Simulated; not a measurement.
# The cost of calculations on C3H7NOS

C3H7NOS (SMILES CC(N)(O)C=S) has 13 atoms, and is taken here as neutral and with spin multiplicity 1. A run at the CCSD(T)/def2-TZVPP level (295 basis functions) finished in 6.0 s, on one NVIDIA H100 GPU and 2 threads of an AMD EPYC 7R13 (Zen 3). Every run below took under ten seconds.

Neighbour distances include: C–S 1.61 Å, C–O 1.40 Å, C–N 1.44 Å, C–C 1.51 to 1.53 Å. Single points, computed with an electronic-structure code. Each one ran with one NVIDIA H100 GPU and 2 threads of an AMD EPYC 7R13 (Zen 3).

| Method | Basis | Energy (hartree) | Correlation energy (hartree) | HOMO–LUMO gap (eV) | Dipole (D) | Wall time | Notes |
| --- | --- | --- | --- | --- | --- | --- | --- |
| PBE-D4 | def2-TZVPP (295 functions) | −646.33401 | – | 2.34 | 1.24 | 2.8 s | also forces |
| r²SCAN-D4 | def2-TZVPP (295 functions) | −646.63224 | – | 2.71 | 1.35 | 2.8 s | also forces |
| PBE0-D4 | def2-TZVPP (295 functions) | −646.37946 | – | 4.58 | – | 3.0 s |  |
| ωB97M-V | def2-TZVPP (295 functions) | −646.67577 | – | 8.97 | 1.16 | 6.0 s | also forces |
| ωB97X-V | def2-TZVPP (295 functions) | −646.65834 | – | 9.18 | – | 5.5 s |  |
| B2PLYP | def2-TZVPP (295 functions) | −646.46844 | – | – | – | 3.1 s | 10 frozen orbitals |
| MP2 | def2-QZVPP (565 functions) | −645.84418 | −1.21264 | – | – | 4.9 s | 10 frozen orbitals |
| CCSD(T) | def2-TZVPP (295 functions) | −645.83458 | −1.22547 | – | – | 6.0 s | 10 frozen orbitals |

No ratio to PBE-D4/def2-TZVPP is drawn for the higher levels, because of different settings or a GPU on a shared host.

The CCSD(T)/def2-TZVPP run was launched with `dft run in.yaml --threads 2 --pin off --events-out ev --progress --plain --max-ram 22528MiB --backend cuda --devices 0, --max-vram 18GiB`.

Each time is the wall time of a single run on a host shared with other jobs, which makes it rough. Other jobs may have used the GPU too. The times of the program are those of a development build of December 2026. Unless noted, its times include a search for a lower state from other starts. Results belong to these settings; their convergence is not shown here.
